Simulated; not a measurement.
# How long does CCSD(T) take for C2H4F3NSi?

C2H4F3NSi (SMILES N=CC[Si](F)(F)F) has 11 atoms, and is taken here as neutral and with spin multiplicity 1. A run at the CCSD(T)/def2-SVP level (122 basis functions) finished in 27 s, on 2 threads of an Intel Xeon at 2.7 GHz.

Neighbour distances include: Si–F 1.60 to 1.61 Å, Si–C 1.85 Å, C–N 1.27 Å, C–C 1.51 Å. Single points, run with an electronic-structure code. Each run used 2 threads of an Intel Xeon at 2.7 GHz.

| Method | Basis | Energy (hartree) | Correlation energy (hartree) | Wall time | Notes |
| --- | --- | --- | --- | --- | --- |
| MP2 | def2-TZVPP (284 functions) | −721.56547 | −1.38921 | 13 s | 11 frozen orbitals |
| CCSD(T) | def2-SVP (122 functions) | −720.65590 | −1.13890 | 27 s | 11 frozen orbitals |

No ratio is drawn from the two times, since the runs differ in settings.

Another geometry was used too. Neighbour distances include: Si–F 1.58 to 1.59 Å, Si–C 1.88 Å, C–N 1.25 Å, C–C 1.51 Å. Single point, computed with an electronic-structure code. Settings: def2-SVP (122 functions); no search from other starts. r²SCAN-D4 took 2.2 s on 2 threads of an Intel Xeon at 2.7 GHz. Result: energy −721.91590 hartree.

The CCSD(T)/def2-SVP run was launched with `dft run input.yaml --threads 2 --pin off --max-ram 4350MiB --events-out events.jsonl --progress --plain --runs-dir runs`.

Each time is the wall time of a single run on a host shared with other jobs, which makes it rough. The program was a development build of December 2026, and later builds may differ in speed. Unless noted, its times include a search for a lower state from other starts. Results belong to these settings; their convergence is not shown here.
